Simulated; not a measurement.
# How long does PBE0 take for Na4Li3?

Na4Li3 has 7 atoms, and is taken here with a charge of −1 and with spin multiplicity 3, which need not be its ground state. A run at the PBE0/def2-TZVPD level (191 basis functions) finished in 25 s, on 4 threads of an Arm Neoverse V2.

Neighbour distances: Na–Na 3.42 to 4.02 Å, Na–Li 3.19 to 3.57 Å, Li–Li 2.93 to 3.04 Å. Single points, run with an electronic-structure code. Settings: def2-TZVPD (191 functions); unrestricted; no search from other starts. Each run used 4 threads of an Arm Neoverse V2.

| Method | Energy (hartree) | Wall time | Notes |
| --- | --- | --- | --- |
| PBE | −671.23926 | 17 s | started from an earlier run |
| r²SCAN | −671.61772 | 45 s | started from an earlier run |
| PBE0 | −671.30237 | 25 s |  |

No ratio to PBE is drawn for r²SCAN or PBE0, because of different settings or a start from an earlier run. The highest filled level lies above zero in at least one run, where the extra charge is then held only by the finite basis. ⟨S²⟩ of the unrestricted determinant reaches 2.18, against 2.00 for a pure spin state.

The PBE0 run was launched with `dft run in.yaml --threads 4 --pin off --events-out ev --progress --plain --max-ram 3916MiB`.

Times are wall-clock times, each measured once on a shared host, where other jobs can slow it. The times of the program are those of a development build of December 2026. Results belong to these settings; their convergence is not shown here.
